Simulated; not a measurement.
# InGeSiH2 at 2 levels of theory: results, times and hardware

InGeSiH2 (SMILES [Si]=[GeH][InH+]) has 5 atoms, and is taken here with a charge of +1 and with spin multiplicity 1. A run at the r²SCAN-D4/def2-SVP level (86 basis functions) took 5.4 s, on 1 thread of an Arm Neoverse N1.

Neighbour distances: In–Ge 2.83 Å, Ge–Si 2.46 Å, In–H 1.92 Å, Ge–H 1.64 Å. Single points, run with an electronic-structure code. Each run used 1 thread of an Arm Neoverse N1.
- r²SCAN-D4 (def2-SVP, 86 functions; no search from other starts; core potential): 5.4 s; energy −2557.16705 hartree, HOMO–LUMO gap 1.23 eV
- HF (STO-3G, 56 functions): 2.0 s; energy −8021.12659 hartree

No ratio is drawn from the two times, since the runs differ in settings.

The r²SCAN-D4/def2-SVP run was launched with `dft run input.yaml --threads 1 --pin off --max-ram 2610MiB --events-out events.jsonl --progress --plain --runs-dir runs`.

Each time is the wall time of a single run on a shared host, where other jobs can slow it. The times of the program are those of a development build of December 2026. Unless noted, its times include a search for a lower state from other starts. Results belong to these settings; their convergence is not shown here.
